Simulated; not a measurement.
# How long does HSE06 take for Sn24O47Cl?

The system is a supercell of composition Sn24O47Cl. A run at the HSE06 level (72 atoms, 1×1×1 k mesh) finished in 2.4 min, on 8 threads of an Intel Xeon 6975P-C (Granite Rapids), building on an earlier run. Every run below took under five minutes.

Cell: 72 atoms, edges of 9.655, 9.655 and 9.714 Å, angles of 90°, 12.58 Å³ per atom. Single points with forces, run with an electronic-structure code. Settings: spin-polarised; total moment held. Each run used 8 threads of an Intel Xeon 6975P-C (Granite Rapids).

| Method | Basis | k mesh | Gap (eV) | Largest force (eV/Å) | Net moment (μB) | Wall time | Notes |
| --- | --- | --- | --- | --- | --- | --- | --- |
| PBE | PAW (an earlier set), 420 eV | 2×2×2 shifted | 0.03 | 0.041 | 1.00 | 73 s | started from an earlier run; also populations, field gradients and analysis of states |
| r²SCAN | PAW (an earlier set), 500 eV | 1×1×1 | 0.06 | 0.143 | 1.00 | 16 s |  |
| HSE06 | PAW (an earlier set), 420 eV | 1×1×1 | 0.29 | 0.260 | 1.00 | 2.4 min | started from an earlier run; also populations, field gradients and analysis of states |

No ratio to PBE is drawn for r²SCAN or HSE06, since the runs differ in settings. At one k point in this cell, the results of HSE06 may be off.

The HSE06 run was launched with `dft run input.yaml --threads 8 --pin off --max-ram 19783MiB --backend cpu --events-out ev --progress --plain --runs-dir out`.

Each time is the wall time of a single run on a shared host, where other jobs can slow it. The times of the program are those of a development build of December 2026. With spin, its times can include a search for a lower state. Gaps lie between the cell's highest filled and lowest empty level on the k mesh. The results hold for the settings shown, and need not be converged.
